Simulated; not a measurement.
# Na8 at 7 levels of theory: results, times and hardware

Na8 has 8 atoms, and is taken here with a charge of +1 and with spin multiplicity 2. A run at the CCSD(T)/def2-SVP level (120 basis functions) needed 5.7 min, on 4 threads of an Arm Neoverse N1, building on an earlier run. Every run below took under ten minutes.

Neighbour distances: Na–Na 3.49 to 3.84 Å. Single points, run with an electronic-structure code. Settings: unrestricted; no search from other starts; started from an earlier run. Each one ran with 4 threads of an Arm Neoverse N1.

| Method | Basis | Energy (hartree) | Correlation energy (hartree) | Wall time | Notes |
| --- | --- | --- | --- | --- | --- |
| PBE | def2-TZVP (256 functions) | −1297.33431 | – | 19 s | also forces |
| revPBE | def2-TZVP (256 functions) | −1297.93320 | – | 18 s |  |
| r²SCAN | def2-TZVP (256 functions) | −1297.99695 | – | 2.1 min |  |
| BHLYP | def2-TZVP (256 functions) | −1298.15710 | – | 50 s |  |
| PBE0 | def2-TZVP (256 functions) | −1297.44391 | – | 48 s |  |
| MP2 | def2-TZVP (256 functions) | −1296.12965 | −1.38910 | 41 s | 8 frozen orbitals |
| CCSD(T) | def2-SVP (120 functions) | −1294.39305 | −0.12221 | 5.7 min | 8 frozen orbitals |

No ratio to PBE/def2-TZVP is drawn for the higher levels, since the runs differ in settings. ⟨S²⟩ of the unrestricted determinant reaches 1.65, against 0.75 for a pure spin state.

The CCSD(T)/def2-SVP run was launched with `dft run in.yaml --threads 4 --pin off --events-out ev --progress --plain --max-ram 4787MiB`.

Times are wall-clock times, each measured once on a host shared with other jobs, which makes it rough. The times of the program are those of a development build of December 2026. The results hold for the settings shown, and need not be converged.
